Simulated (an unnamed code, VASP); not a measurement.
# What PBE and HSE06 cost for LaHf6O16

The system is a supercell of composition LaHf6O16 with a charge of −4 per cell. A run at the HSE06 level (23 atoms, 1×1×1 shifted k mesh) needed 38 s in the unnamed code, on 8 threads of an Intel Xeon 6975P-C (Granite Rapids).

Cell: 23 atoms, edges of 7.471, 6.784 and 7.336 Å, angles of 63.8°, 65.7° and 61.7°, 12.35 Å³ per atom. Single points with forces, run with the unnamed code. Settings: spin-polarised; total moment held. Hardware for each run: 8 threads of an Intel Xeon 6975P-C (Granite Rapids).

| Method | Basis | k mesh | Gap (eV) | Largest force (eV/Å) | Net moment (μB) | Wall time |
| --- | --- | --- | --- | --- | --- | --- |
| PBE | PAW (an earlier set), 420 eV | 2×2×2 shifted | 0.47 | 0.313 | 1.00 | 11 s |
| r²SCAN | PAW (an earlier set), 500 eV | 1×1×1 shifted | 0.85 | 0.380 | 1.00 | 7.8 s |
| HSE06 | PAW (an earlier set), 420 eV | 1×1×1 shifted | 1.84 | 0.657 | 1.00 | 38 s |

No ratio to PBE is drawn for r²SCAN or HSE06, since the runs differ in settings. At one k point in this cell, the results of HSE06 may be off.

Cell: 23 atoms, edges of 7.471, 6.784 and 7.336 Å, angles of 63.8°, 65.7° and 61.7°, 12.35 Å³ per atom. Its atoms' positions may differ from those above. Single points with forces, stress and populations, run with VASP 6.6.1. Settings: plane waves to 520 eV with PAW (Hf_pv, La, O); a 1×1×1 k mesh; spin-polarised; total moment held.

| Method | Largest force (eV/Å) | Net moment (μB) | Hardware | Notes |
| --- | --- | --- | --- | --- |
| PBE | 0.140 | 1.00 | 1 MPI rank, AMD EPYC (Zen 3) |  |
| PBE0 | 0.754 | 1.00 | 1 × NVIDIA H100 + 1 MPI rank, AMD EPYC 7R13 (Zen 3) | PRECFOCK = Fast |

The HSE06 run was launched with `dft run input.yaml --threads 8 --pin off --max-ram 18841MiB --backend cpu --events-out ev --progress --plain --runs-dir out`.

Times are wall-clock times, each measured once on a shared host, where other jobs can slow it. The unnamed code was a development build of December 2026, and later builds may differ in speed. With spin, its times can include a search for a lower state. Gaps lie between the cell's highest filled and lowest empty level on the k mesh. The 1×1×1 mesh is coarse, and a denser one would cost more. Results belong to these settings; their convergence is not shown here.
